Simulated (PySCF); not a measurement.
# How long does CCSD(T) take for PH4?

PH4 has 5 atoms, and is taken here as neutral and with spin multiplicity 2. A run at the CCSD(T)/def2-TZVPP level (98 basis functions) finished in 3.4 min in PySCF, on 1 thread of an Intel Xeon at 2.3 GHz.

Neighbour distances: P–H 1.42 Å. No bond of normal length joins PH3 and H, which come within 3.05 Å. The geometry comes from a search for a transition state. Single points, run with PySCF 2.14.0. Settings: unrestricted; density fitting. Hardware for each run: 1 thread of an Intel Xeon at 2.3 GHz.

| Method | Basis | Energy (hartree) | Correlation energy (hartree) | Dipole (D) | Wall time | Notes |
| --- | --- | --- | --- | --- | --- | --- |
| PBE-D4 | def2-TZVPP (98 functions) | −343.48501 | – | 0.64 | 13 s |  |
| SVWN5 | def2-TZVPP (98 functions) | −342.33495 | – | 0.60 | 8.4 s |  |
| r²SCAN-D4 | def2-TZVPP (98 functions) | −343.62168 | – | 0.62 | 24 s |  |
| B3LYP-D4 | def2-TZVPP (98 functions) | −343.68202 | – | 0.54 | 6.3 s |  |
| PBE0-D4 | def2-TZVPP (98 functions) | −343.51921 | – | 0.66 | 42 s |  |
| ωB97M-V | def2-TZVPP (98 functions) | −343.60941 | – | 0.54 | 63 s |  |
| PBE-QIDH | def2-TZVPP (98 functions) | −343.43238 | – | – | 84 s | 5 frozen orbitals |
| MP2 | def2-QZVPP (190 functions) | −343.17663 | −0.18330 | – | 36 s | 5 frozen orbitals |
| CCSD(T) | def2-TZVPP (98 functions) | −343.18939 | −0.20640 | – | 3.4 min | 5 frozen orbitals |

On like hardware and at like settings, CCSD(T)/def2-TZVPP took about 32 times as long as B3LYP-D4/def2-TZVPP. No ratio to B3LYP-D4/def2-TZVPP is drawn for PBE-QIDH/def2-TZVPP or MP2/def2-QZVPP, because of different settings or possibly different loads on the hosts. A busy host probably lengthened several of these runs.

The CCSD(T)/def2-TZVPP run was launched with `python input.py`.

Each time is the wall time of a single run on a host shared with other jobs, which makes it rough. Results belong to these settings; their convergence is not shown here.
